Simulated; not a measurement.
# The cost of calculations on C4H9BSi

C4H9BSi (SMILES BC(=C)C(=C)[SiH3]) has 15 atoms, and is taken here as neutral and with spin multiplicity 1. A run at the r²SCAN-D4/def2-SVP level (133 basis functions) finished in 2.2 s, on 2 threads of an Intel Xeon at 2.7 GHz. Every run below took under ten seconds.

Neighbour distances include: Si–C 1.89 Å, C–C 1.33 to 1.48 Å, B–C 1.55 Å, Si–H 1.46 to 1.47 Å. Single points, run with an electronic-structure code. Each run used 2 threads of an Intel Xeon at 2.7 GHz.

| Method | Basis | Energy (hartree) | HOMO–LUMO gap (eV) | Wall time | Notes |
| --- | --- | --- | --- | --- | --- |
| r²SCAN-D4 | def2-SVP (133 functions) | −471.72911 | 3.60 | 2.2 s | no search from other starts |
| HF | STO-3G (43 functions) | −464.74514 | – | 0.32 s |  |

No ratio is drawn from the two times, since the runs differ in settings.

The r²SCAN-D4/def2-SVP run was launched with `dft run input.yaml --threads 2 --pin off --max-ram 5220MiB --events-out events.jsonl --progress --plain --runs-dir runs`.

Times are wall-clock times, each measured once on a shared host, where other jobs can slow it. The times of the program are those of a development build of December 2026. Unless noted, its times include a search for a lower state from other starts. The results hold for the settings shown, and need not be converged.
